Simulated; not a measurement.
What PBE and CCSD(T) cost for CuCl

CuCl has 2 atoms, and is taken here with a charge of −1 and with spin multiplicity 2. A run at the CCSD(T)/def2-TZVPP level (106 basis functions) needed 50 s, on 1 thread of an Arm Neoverse V2.

Neighbour distances: Cu–Cl 2.20 Å. Single points, computed with an electronic-structure code. Settings: def2-TZVPP (106 functions); unrestricted. Each one ran with 1 thread of an Arm Neoverse V2.

Method   Energy (hartree)  Correlation energy (hartree)  Wall time  Notes
PBE      −2100.38604       –                             2.5 s
SVWN5    −2096.58687       –                             3.0 s
r²SCAN   −2100.77288       –                             18 s
HF       −2098.51348       –                             9.6 s
B3LYP    −2100.88288       –                             3.3 s
PBE0-D4  −2100.41838       –                             3.9 s
ωB97M-V  −2100.69785       –                             11 s
B2PLYP   −2100.51091       –                             8.4 s      10 frozen orbitals
MP2      −2099.56410       −1.05062                      23 s       10 frozen orbitals
CCSD(T)  −2099.50009       −0.98661                      50 s       10 frozen orbitals

No ratio to PBE is drawn for the higher levels, because of different settings or searches for a lower state. MP2 gives 106 % of the correlation energy of CCSD(T).

The CCSD(T) run was launched with:
    dft run molecule.yaml --threads 1 --pin off --max-ram 3480MiB --events-out events.jsonl --progress --plain --runs-dir runs

Each time is the wall time of a single run on a host shared with other jobs, which makes it rough. The times of the program are those of a development build of December 2026. Unless noted, its times include a search for a lower state from other starts. The results hold for the settings shown, and need not be converged.
